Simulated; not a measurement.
# What PBE and PBE0 cost for SiH2O3

SiH2O3 has 6 atoms, and is taken here as neutral and with spin multiplicity 3, which need not be its ground state. A run at the PBE0-D4/def2-TZVP level (142 basis functions) needed 4.4 s, on 4 threads of an Arm Neoverse V1.

Neighbour distances: Si–O 1.53 to 1.64 Å, O–H 0.97 Å. Single points, computed with an electronic-structure code. Settings: def2-TZVP (142 functions); unrestricted; no search from other starts. Each one ran with 4 threads of an Arm Neoverse V1.

| Method | Energy (hartree) | Wall time | Notes |
| --- | --- | --- | --- |
| PBE-D4 | −516.03148 | 3.6 s | started from an earlier run |
| r²SCAN-D4 | −516.27840 | 6.5 s | started from an earlier run |
| PBE0-D4 | −516.04792 | 4.4 s |  |

No ratio to PBE-D4 is drawn for r²SCAN-D4 or PBE0-D4, because of different settings or a start from an earlier run.

The PBE0-D4 run was launched with `dft run in.yaml --threads 4 --pin off --events-out ev --progress --plain --max-ram 3916MiB`.

Times are wall-clock times, each measured once on a host shared with other jobs, which makes it rough. The program was a development build of December 2026, and later builds may differ in speed. The results hold for the settings shown, and need not be converged.
